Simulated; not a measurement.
# CH4OSb at 4 levels of theory: results, times and hardware

CH4OSb (SMILES [CH3][Sb-][OH]) has 7 atoms, and is taken here with a charge of −1 and with spin multiplicity 1. A run at the CCSD(T)/def2-SVPD level (107 basis functions) finished in 14 s, on 2 threads of an Arm Neoverse V1.

Neighbour distances: Sb–O 2.13 Å, C–Sb 2.25 Å, O–H 0.96 Å, C–H 1.10 Å. Single points, run with an electronic-structure code. Settings: core potential. Each one ran with 2 threads of an Arm Neoverse V1.

| Method | Basis | Energy (hartree) | Correlation energy (hartree) | HOMO–LUMO gap (eV) | Wall time | Notes |
| --- | --- | --- | --- | --- | --- | --- |
| PBE0 | def2-TZVPD (169 functions) | −355.93887 | – | 2.99 | 3.6 s | also forces |
| MP2 | def2-TZVPPD (201 functions) | −355.16301 | −0.79456 | – | 4.5 s | 6 frozen orbitals |
| CCSD(T) | def2-SVPD (107 functions) | −354.76868 | −0.54556 | – | 14 s | 6 frozen orbitals |

No ratio to PBE0/def2-TZVPD is drawn for MP2/def2-TZVPPD or CCSD(T)/def2-SVPD, since the runs differ in settings. The highest filled level lies above zero in at least one run, where the extra charge is then held only by the finite basis.

Another geometry was used too. Neighbour distances: Sb–O 2.12 Å, C–Sb 2.19 Å, O–H 0.95 Å, C–H 1.09 Å. Single point, run with an electronic-structure code. Settings: def2-SVPD (107 functions); no search from other starts; core potential. r²SCAN-D4 took 1.9 s on 2 threads of an Arm Neoverse V1. Result: energy −355.94785 hartree.

The CCSD(T)/def2-SVPD run was launched with `dft run input.yaml --threads 2 --pin off --max-ram 4350MiB --events-out events.jsonl --progress --plain --runs-dir runs`.

Times are wall-clock times, each measured once on a shared host, where other jobs can slow it. The times of the program are those of a development build of December 2026. Unless noted, its times include a search for a lower state from other starts. Results belong to these settings; their convergence is not shown here.
